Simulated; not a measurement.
# The cost of calculations on CH6ClGe

CH6ClGe has 9 atoms, and is taken here as neutral and with spin multiplicity 2. A geometry optimisation at the B3LYP-D4/def2-SVP level (94 basis functions) needed 18 s, on 2 threads of an Arm Neoverse V2. Every run below took under a minute.

Neighbour distances at the start: C–Cl 1.79 Å, Ge–H 1.55 Å, C–H 1.10 Å. No bond of normal length joins CH3Cl and GeH3, which come within 3.52 Å. Geometry optimisation, computed with an electronic-structure code. Settings: def2-SVP (94 functions); unrestricted. B3LYP-D4 took 18 s on 2 threads of an Arm Neoverse V2. Result: energy −2578.48748 hartree, dipole 2.09 D.

Neighbour distances at the start: C–Cl 1.78 Å, Ge–H 1.54 Å, C–H 1.09 Å. No bond of normal length joins GeH3 and CH3Cl, which come within 3.43 Å. Geometry optimisation, computed with an electronic-structure code. Settings: def2-SVP (94 functions); unrestricted. HF took 11 s on 2 threads of an Arm Neoverse V2. Result: energy −2575.73884 hartree, dipole 2.35 D.

The B3LYP-D4 run was launched with `dft run input.yaml --threads 2 --pin off --max-ram 3072MiB --backend cpu --events-out ev --progress --plain --runs-dir out`.

Each time is the wall time of a single run on a host shared with other jobs, which makes it rough. The program was a development build of December 2026, and later builds may differ in speed. Unless noted, its times include a search for a lower state from other starts. The results hold for the settings shown, and need not be converged.
